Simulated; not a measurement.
# GaAlO3: results and run times by method

The system is a crystal of composition GaAlO3. A run at the HSE06 level (10 atoms, 4×4×4 k mesh) finished in 56 s, on one NVIDIA H100 GPU and 2 threads of an AMD EPYC 7R13 (Zen 3). Every run below took under five minutes.

Cell: 10 atoms, space group R32, edges of 5.226 Å, angles of 55.6°, 9.07 Å³ per atom. Single points with forces, stress and bands on a path, computed with an electronic-structure code. Settings: no spin polarisation.
- PBE (plane waves to 420 eV with PAW; 6×6×6 mesh): 11 s on 2 threads of an AMD EPYC 7R13 (Zen 3); gap 4.21 eV, pressure 8.5 GPa, largest force 0.130 eV/Å
- r²SCAN (plane waves to 500 eV with PAW; 6×6×6 mesh; also fields on a grid): 15 s on 2 threads of an AMD EPYC 7R13 (Zen 3); gap 4.96 eV, pressure 0.0 GPa, largest force 0.003 eV/Å
- HSE06 (plane waves to 420 eV with PAW; 4×4×4 mesh): 56 s on one NVIDIA H100 GPU and 2 threads of an AMD EPYC 7R13 (Zen 3); gap 6.11 eV, pressure −0.6 GPa, largest force 0.036 eV/Å
- PBE0 (plane waves to 420 eV with PAW; 4×4×4 mesh): 52 s on one NVIDIA H100 GPU and 2 threads of an AMD EPYC 7R13 (Zen 3); gap 6.84 eV, pressure −0.7 GPa, largest force 0.024 eV/Å

No ratio to PBE is drawn for r²SCAN, HSE06 or PBE0, since the runs differ in hardware or settings.

Starting cell: 10 atoms, space group R32, edges of 5.288 Å, angles of 55.7°, 9.40 Å³ per atom. Relaxations of cell and atoms, run with an electronic-structure code. Settings: a 6×6×6 k mesh; no spin polarisation. Each one ran with 2 threads of an AMD EPYC 7R13 (Zen 3).
- PBEsol (plane waves to 420 eV with PAW): 38 s; relaxed volume 9.13 Å³/atom, gap 4.03 eV
- r²SCAN (plane waves to 500 eV with PAW): 65 s; relaxed volume 9.07 Å³/atom, gap 4.96 eV

No ratio is drawn from the two times, since the runs differ in settings.

The r²SCAN (relaxation) run was launched with `dft run input.yaml --threads 2 --pin off --max-ram 29491MiB --backend cpu --events-out ev --progress --plain --runs-dir out`.

Times are wall-clock times, each measured once on a shared host, where other jobs can slow it. Other jobs may have used the GPU too. The program was a development build of December 2026, and later builds may differ in speed. Gaps are read on the k mesh, which can miss the band edges. The results hold for the settings shown, and need not be converged.
